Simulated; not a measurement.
# What PBE0 and CCSD(T) cost for BNS

BNS (SMILES [N][B][S]) has 3 atoms, and is taken here as neutral and with spin multiplicity 3, which need not be its ground state. A run at the CCSD(T)/def2-TZVPP level (104 basis functions) finished in 11 s, on 1 thread of an Arm Neoverse V1.

Neighbour distances: B–S 1.63 Å, B–N 1.37 Å. Single points, run with an electronic-structure code. Settings: unrestricted. Hardware for each run: 1 thread of an Arm Neoverse V1.
- PBE0 (def2-TZVPD, 120 functions; also forces): 4.8 s; energy −477.52308 hartree, dipole 1.16 D
- CCSD(T) (def2-TZVPP, 104 functions; 7 frozen orbitals): 11 s; energy −477.11236 hartree, correlation energy −0.43389 hartree

No cost ratio is given, since the runs differ in settings. ⟨S²⟩ of the unrestricted determinant reaches 2.15, against 2.00 for a pure spin state.

The CCSD(T)/def2-TZVPP run was launched with `dft run input.yaml --threads 1 --pin off --max-ram 2610MiB --events-out events.jsonl --progress --plain --runs-dir runs`.

Times are wall-clock times, each measured once on a shared host, where other jobs can slow it. The program was a development build of December 2026, and later builds may differ in speed. Unless noted, its times include a search for a lower state from other starts. Results belong to these settings; their convergence is not shown here.
